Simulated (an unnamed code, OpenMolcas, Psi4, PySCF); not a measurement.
CH2Br2: results and run times by method

CH2Br2 has 5 atoms, and is taken here with a charge of −1 and with spin multiplicity 2.

Neighbour distances: C–Br 1.92 Å, C–H 1.08 Å. Single points, run with Psi4 1.11. Settings: def2-SVPD (118 functions); unrestricted.

Method  Energy (hartree)  Correlation energy (hartree)  Wall time  Hardware                                        Notes
PBE     −5186.13026       –                             26 s       1 thread, Intel Xeon 6975P-C (Granite Rapids)   also forces
M06-L   −5186.74263       –                             2.0 min    1 thread, Intel Xeon Platinum 8375C (Ice Lake)  also forces
r²SCAN  −5186.91126       –                             1.8 min    1 thread, Intel Xeon Platinum 8375C (Ice Lake)  also forces
HF      −5183.14611       –                             8.4 s      1 thread, Intel Xeon 6975P-C (Granite Rapids)
B3LYP   −5187.00850       –                             45 s       1 thread, Intel Xeon Platinum 8375C (Ice Lake)
BHLYP   −5186.89407       –                             47 s       1 thread, Intel Xeon Platinum 8375C (Ice Lake)  also forces
HSE06   −5186.27388       –                             40 s       1 thread, Intel Xeon 6975P-C (Granite Rapids)
B2PLYP  −5186.10785       –                             20 s       1 thread, Intel Xeon 6975P-C (Granite Rapids)   19 frozen orbitals; density fitting for correlation
MP2     −5183.80087       −0.65476                      14 s       1 thread, Intel Xeon 6975P-C (Granite Rapids)   19 frozen orbitals
MP3     −5183.80135       −0.65524                      29 s       1 thread, Intel Xeon 6975P-C (Granite Rapids)   19 frozen orbitals

With matching settings and hardware, BHLYP took about 0.38 times as long as M06-L. A ratio under one can come from fewer iterations or a quieter host. No ratio to M06-L is drawn for the other higher levels, since the runs differ in hardware or settings. The highest filled level lies above zero in at least one run, where the extra charge is then held only by the finite basis.

The geometry is the same as above. Single points, computed with the unnamed code. Settings: def2-SVPD (118 functions); unrestricted. Hardware for each run: 1 thread of an Arm Neoverse V1.

Method   Energy (hartree)  Correlation energy (hartree)  Notes
PBE      −5186.13027       –
r²SCAN   −5186.91131       –
HF       −5183.14611       –
PBE0     −5186.30712       –
MP2      −5183.80087       −0.65476                      19 frozen orbitals
CCSD(T)  −5183.82966       −0.68355                      19 frozen orbitals

No ratio to PBE is drawn for the higher levels, because of different settings or searches for a lower state. The highest filled level lies above zero in at least one run, where the extra charge is then held only by the finite basis. MP2 gives 96 % of the correlation energy of CCSD(T).

The geometry is the same as above. Single points, computed with PySCF 2.14.0. Settings: def2-SVPD (118 functions); unrestricted.

Method  Energy (hartree)  Hardware                   Notes
PBE     −5186.13027       1 thread, Arm Neoverse V2
r²SCAN  −5186.91131       1 thread, Arm Neoverse V2
B3LYP   −5187.00851       1 thread, Arm Neoverse V2
B2PLYP  −5186.10783       1 thread, Arm Neoverse V1  19 frozen orbitals

The highest filled level lies above zero in at least one run, where the extra charge is then held only by the finite basis.

The geometry is the same as above. Single points, run with OpenMolcas 26.06. Settings: def2-SVPD (118 functions); unrestricted. Each run used 1 thread of an Arm Neoverse V1.

Method  Energy (hartree)
PBE     −5186.13027
r²SCAN  −5186.91138
HF      −5183.14611
B3LYP   −5187.00851

The highest filled level lies above zero in at least one run, where the extra charge is then held only by the finite basis.

The CCSD(T) run was launched with:
    dft run molecule.yaml --threads 1 --pin off --max-ram 3480MiB --events-out events.jsonl --progress --plain --runs-dir runs

Times are wall-clock times, each measured once on a host shared with other jobs, which makes it rough. The unnamed code was a development build of December 2026. The results hold for the settings shown, and need not be converged.
